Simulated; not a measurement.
# How long does CCSD(T) take for BSiOBr?

BSiOBr (SMILES O=B[Si]Br) has 4 atoms, and is taken here as neutral and with spin multiplicity 3, which need not be its ground state. A run at the CCSD(T)/def2-TZVPP level (152 basis functions) finished in 67 s, on 1 thread of an Intel Xeon Platinum 8375C (Ice Lake). Every run below took under five minutes.

Neighbour distances: Si–Br 2.27 Å, B–Si 1.88 Å, B–O 1.20 Å. Single points, run with an electronic-structure code. Settings: unrestricted. Hardware for each run: 1 thread of an Intel Xeon Platinum 8375C (Ice Lake).

| Method | Basis | Energy (hartree) | Wall time | Notes |
| --- | --- | --- | --- | --- |
| r²SCAN-D4 | def2-SVP (78 functions) | −2963.16210 | 2.3 s | no search from other starts |
| HF | STO-3G (37 functions) | −2928.50651 | 0.56 s |  |

No ratio is drawn from the two times, since the runs differ in settings.

Another geometry was used too. Neighbour distances: Si–Br 2.20 Å, B–Si 1.95 Å, B–O 1.21 Å. Single point, computed with an electronic-structure code. Settings: def2-TZVPP (152 functions); unrestricted. CCSD(T) (16 frozen orbitals) took 67 s on 1 thread of an Intel Xeon Platinum 8375C (Ice Lake). Result: energy −2961.67881 hartree, correlation energy −0.70697 hartree.

Another geometry was used too. Neighbour distances: Si–Br 2.25 Å, B–Si 2.06 Å, B–O 1.21 Å. Single point, run with an electronic-structure code. Settings: def2-TZVPD (177 functions); unrestricted. PBE0 took 11 s on 1 thread of an Intel Xeon Platinum 8375C (Ice Lake). Result: energy −2963.23019 hartree.

The CCSD(T)/def2-TZVPP run was launched with `dft run input.yaml --threads 1 --pin off --max-ram 2610MiB --events-out events.jsonl --progress --plain --runs-dir runs`.

Each time is the wall time of a single run on a shared host, where other jobs can slow it. The program was a development build of December 2026, and later builds may differ in speed. Unless noted, its times include a search for a lower state from other starts. Results belong to these settings; their convergence is not shown here.
